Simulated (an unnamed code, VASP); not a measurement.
# The cost of calculations on Mg3Cd7Te10

The system is an interface cell of composition Mg3Cd7Te10. A run at the HSE06+SOC level (20 atoms, 4×3×1 k mesh) needed 89 s in the unnamed code, on one NVIDIA GB200 GPU and 8 threads of an Arm Neoverse V2.

Cell: 20 atoms, edges of 4.589, 6.489 and 22.845 Å, angles of 90°. Single point with forces, populations and analysis of states, computed with the unnamed code. Settings: plane waves to 420 eV with PAW; a 4×3×1 k mesh; noncollinear spin. HSE06+SOC took 89 s on one NVIDIA GB200 GPU and 8 threads of an Arm Neoverse V2. Result: gap 1.64 eV, largest force 0.123 eV/Å.

The cell is the same as above. Single point with forces and stress, computed with VASP 6.6.1. Settings: plane waves to 520 eV with PAW (Cd, Mg, Te); a 6×4×1 k mesh; no spin polarisation; PBEsol. Result: gap 0.94 eV, largest force 0.016 eV/Å.

The HSE06+SOC run was launched with `dft run in.yaml --threads 8 --pin off --max-ram 118750MiB --runs-dir r --events-out ev --progress --plain --backend cuda --devices 0, --max-vram 170GiB`.

Each time is the wall time of a single run on a host shared with other jobs, which makes it rough. Other jobs may have used the GPU too. The times of the unnamed code are those of a development build of December 2026. With spin, its times can include a search for a lower state. Gaps lie between the cell's highest filled and lowest empty level on the k mesh. Results belong to these settings; their convergence is not shown here.
